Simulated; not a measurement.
# Timings for Eu2Si: PBE and r²SCAN

The system is a crystal of composition Eu2Si. A relaxation of cell and atoms at the r²SCAN level (12 atoms, 6×8×4 k mesh) needed 26 min, on 4 threads of an Arm Neoverse V1.

Starting cell: 12 atoms, space group Pnma, edges of 7.606, 4.964 and 9.367 Å, angles of 90°, 29.47 Å³ per atom. Relaxations of cell and atoms, run with an electronic-structure code. Further output: populations. Settings: a 6×8×4 k mesh; spin-polarised.

| Method | Basis | Relaxed volume (Å³/atom) | Gap (eV) | Net moment (μB) | Wall time | Hardware |
| --- | --- | --- | --- | --- | --- | --- |
| PBE | PAW, 420 eV | 28.89 | none | 55.99 | 12 min | 4 threads, Arm Neoverse V2 |
| r²SCAN | PAW, 500 eV | 29.16 | none | 56.00 | 26 min | 4 threads, Arm Neoverse V1 |

No cost ratio is given, since the runs differ in hardware and settings.

The r²SCAN run was launched with `dft run input.yaml --threads 4 --pin off --max-ram 8192MiB --backend cpu --events-out ev --progress --plain --runs-dir out`.

Times are wall-clock times, each measured once on a host shared with other jobs, which makes it rough. The times of the program are those of a development build of December 2026. With spin, its times can include a search for a lower state. Some runs may not have reached the lowest state. The results hold for the settings shown, and need not be converged.
